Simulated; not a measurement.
# Timings for Al14PO24: PBE, HSE06 and more

The system is a supercell of composition Al14PO24 with a charge of +1 per cell. A run at the HSE06 level (39 atoms, 1×1×1 shifted k mesh) needed 33 s, on 8 threads of an Intel Xeon Platinum 8488C (Sapphire Rapids), building on an earlier run. Every run below took under a minute.

Cell: 39 atoms, edges of 5.181, 10.361 and 10.361 Å, angles of 55.3°, 8.98 Å³ per atom. Single points with forces, computed with an electronic-structure code. Settings: a 1×1×1 shifted k mesh; no spin polarisation. Each run used 8 threads of an Intel Xeon Platinum 8488C (Sapphire Rapids).

| Method | Basis | Gap (eV) | Largest force (eV/Å) | Wall time | Notes |
| --- | --- | --- | --- | --- | --- |
| PBE | PAW (an earlier set), 550 eV | 0.05 | 0.033 | 2.4 s |  |
| r²SCAN | PAW (an earlier set), 500 eV | 0.06 | 0.334 | 3.8 s |  |
| HSE06 | PAW (an earlier set), 420 eV | 0.49 | 0.550 | 33 s | started from an earlier run; also populations and analysis of states |

No ratio to PBE is drawn for r²SCAN or HSE06, since the runs differ in settings. At one k point in this cell, the results of HSE06 may be off.

The HSE06 run was launched with `dft run input.yaml --threads 8 --pin off --max-ram 18841MiB --backend cpu --events-out ev --progress --plain --runs-dir out`.

Each time is the wall time of a single run on a shared host, where other jobs can slow it. The times of the program are those of a development build of December 2026. Gaps lie between the cell's highest filled and lowest empty level on the k mesh. The 1×1×1 mesh is coarse, and a denser one would cost more. The results hold for the settings shown, and need not be converged.
